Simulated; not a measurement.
How long does CCSD(T) take for C3B2?

C3B2 has 5 atoms, and is taken here as neutral and with spin multiplicity 3, which need not be its ground state. A run at the CCSD(T)/def2-TZVPP level (155 basis functions) finished in 91 s, on 2 threads of an Arm Neoverse V1, building on an earlier run. Every run below took under five minutes.

Neighbour distances: C–C 1.42 Å, B–C 1.50 to 1.60 Å, B–B 1.62 Å. Single points, computed with an electronic-structure code. Settings: unrestricted; no search from other starts; started from an earlier run. Hardware for each run: 2 threads of an Arm Neoverse V1.

Method     Basis                       Energy (hartree)  Correlation energy (hartree)  Wall time  Notes
LDA        def2-TZVP (155 functions)   −162.12336        –                             1.3 s
PBE-D4     def2-TZVP (155 functions)   −163.51377        –                             3.0 s
B97M-V     def2-TZVP (155 functions)   −163.77044        –                             11 s
r²SCAN-D4  def2-TZVP (155 functions)   −163.63271        –                             7.0 s
B3LYP-D4   def2-TZVP (155 functions)   −163.72993        –                             3.8 s
HSE06-D4   def2-TZVP (155 functions)   −163.50463        –                             4.1 s
ωB97M-V    def2-TZVP (155 functions)   −163.66302        –                             25 s
B2PLYP     def2-TZVP (155 functions)   −163.57079        –                             6.0 s      5 frozen orbitals
MP2        def2-TZVP (155 functions)   −163.24711        −0.57663                      4.0 s      5 frozen orbitals
RPA@PBE    def2-TZVP (155 functions)   −163.59389        −0.97218                      4.2 s      5 frozen orbitals
CCSD(T)    def2-TZVPP (155 functions)  −163.32013        −0.64965                      91 s       5 frozen orbitals

No ratio to PBE-D4/def2-TZVP is drawn for the higher levels, because of different settings or a start from an earlier run. The T1 diagnostic reaches 0.063, so coupled cluster is less dependable here than usual.

The CCSD(T)/def2-TZVPP run was launched with:
    dft run in.yaml --threads 2 --pin off --events-out ev --progress --plain --max-ram 4352MiB

Times are wall-clock times, each measured once on a host shared with other jobs, which makes it rough. The program was a development build of December 2026, and later builds may differ in speed. The results hold for the settings shown, and need not be converged.
